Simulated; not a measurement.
How long does r²SCAN take for LaZr2O2?

The system is a crystal of composition LaZr2O2. A run at the r²SCAN level (5 atoms, 12×12×4 k mesh) needed 12 s, on 1 thread of an Intel Xeon 6975P-C (Granite Rapids).

Cell: 5 atoms, space group P-3m1, edges of 3.350, 3.350 and 8.437 Å, angles of 90°, 90° and 120°, 16.40 Å³ per atom. Single points with forces and stress, run with an electronic-structure code. Settings: a 12×12×4 k mesh; no spin polarisation. Each one ran with 1 thread of an Intel Xeon 6975P-C (Granite Rapids).

Method  Basis        Gap (eV)  Pressure (GPa)  Largest force (eV/Å)  Wall time  Notes
PBE     PAW, 420 eV  none      0.0             0.006                 34 s       also bands on a path, DOS, Bader charges, populations and fields on a grid
r²SCAN  PAW, 500 eV  none      −1.0            0.008                 12 s

No ratio is drawn from the two times, since the runs differ in settings.

The r²SCAN run was launched with:
    dft run input.yaml --threads 1 --pin off --max-ram 2560MiB --backend cpu --events-out ev --progress --plain --runs-dir out

Times are wall-clock times, each measured once on a shared host, where other jobs can slow it. The program was a development build of December 2026, and later builds may differ in speed. The results hold for the settings shown, and need not be converged.
